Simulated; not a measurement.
# Timings for C5H5NOS: HF and r²SCAN

C5H5NOS (SMILES C=C1CC(O)=NC1=S) has 13 atoms, and is taken here as neutral and with spin multiplicity 1. A run at the r²SCAN-D4/def2-SVP level (141 basis functions) needed 3.6 s, on 2 threads of an Arm Neoverse V1.

Neighbour distances include: C–S 1.63 Å, C–O 1.32 Å, C–N 1.29 to 1.38 Å, C–C 1.33 to 1.51 Å. Single points, computed with an electronic-structure code. Each run used 2 threads of an Arm Neoverse V1.

| Method | Basis | Energy (hartree) | HOMO–LUMO gap (eV) | Wall time | Notes |
| --- | --- | --- | --- | --- | --- |
| r²SCAN-D4 | def2-SVP (141 functions) | −721.11667 | 2.03 | 3.6 s | no search from other starts |
| HF | STO-3G (49 functions) | −710.61578 | – | 0.38 s |  |

No cost ratio is given, since the runs differ in settings.

The r²SCAN-D4/def2-SVP run was launched with `dft run input.yaml --threads 2 --pin off --max-ram 5220MiB --events-out events.jsonl --progress --plain --runs-dir runs`.

Each time is the wall time of a single run on a shared host, where other jobs can slow it. The program was a development build of December 2026, and later builds may differ in speed. Unless noted, its times include a search for a lower state from other starts. The results hold for the settings shown, and need not be converged.
